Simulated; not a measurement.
Timings for NaSi7O15: PBE, HSE06 and more

The system is a supercell of composition NaSi7O15 with a charge of −1 per cell. A run at the HSE06 level (23 atoms, 1×1×1 shifted k mesh) needed 11 s, on 8 threads of an Arm Neoverse V2, building on an earlier run.

Cell: 23 atoms, edges of 8.726, 8.726 and 7.186 Å, angles of 65.7°, 65.7° and 48.6°, 15.93 Å³ per atom. Single points with forces, computed with an electronic-structure code. Settings: a 1×1×1 shifted k mesh; no spin polarisation. Each one ran with 8 threads of an Arm Neoverse V2.

Method  Basis                         Gap (eV)  Largest force (eV/Å)  Wall time  Notes
PBE     PAW (an earlier set), 550 eV  4.39      0.011                 2.0 s
r²SCAN  PAW (an earlier set), 500 eV  4.97      0.592                 2.7 s
HSE06   PAW (an earlier set), 420 eV  6.03      0.733                 11 s       started from an earlier run; also populations and analysis of states

No ratio to PBE is drawn for r²SCAN or HSE06, since the runs differ in settings.

The HSE06 run was launched with:
    dft run input.yaml --threads 8 --pin off --max-ram 19783MiB --backend cpu --events-out ev --progress --plain --runs-dir out

Times are wall-clock times, each measured once on a host shared with other jobs, which makes it rough. The times of the program are those of a development build of December 2026. Gaps lie between the cell's highest filled and lowest empty level on the k mesh. The 1×1×1 mesh is coarse, and a denser one would cost more. The results hold for the settings shown, and need not be converged.
